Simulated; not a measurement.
# The cost of calculations on ZrHCl4F

ZrHCl4F has 7 atoms, and is taken here as neutral and with spin multiplicity 1. A geometry optimisation at the BHLYP-D4/def2-SVP level (122 basis functions) took 25 s, on 4 threads of an Arm Neoverse V2. Every run below took under a minute.

Neighbour distances at the start: Zr–Cl 2.32 to 2.33 Å, Zr–F 1.94 Å, Cl–H 1.33 Å. No bond of normal length joins ZrCl3F and HCl, which come within 2.12 Å. Geometry optimisation, computed with an electronic-structure code. Settings: def2-SVP (122 functions); core potential. BHLYP-D4 took 25 s on 4 threads of an Arm Neoverse V2. Result: energy −1987.86546 hartree, dipole 2.71 D.

Neighbour distances at the start: Zr–Cl 2.34 to 2.35 Å, Zr–F 1.95 Å, Cl–H 1.34 Å. No bond of normal length joins ZrCl3F and HCl, which come within 2.12 Å. Geometry optimisation, computed with an electronic-structure code. Settings: def2-SVP (122 functions); core potential. PBE took 15 s on 4 threads of an Intel Xeon Platinum 8259CL (Cascade Lake). Result: energy −1987.14138 hartree, dipole 1.53 D.

The BHLYP-D4 run was launched with `dft run input.yaml --threads 4 --pin off --max-ram 5120MiB --backend cpu --events-out ev --progress --plain --runs-dir out`.

Each time is the wall time of a single run on a shared host, where other jobs can slow it. The times of the program are those of a development build of December 2026. Unless noted, its times include a search for a lower state from other starts. The results hold for the settings shown, and need not be converged.
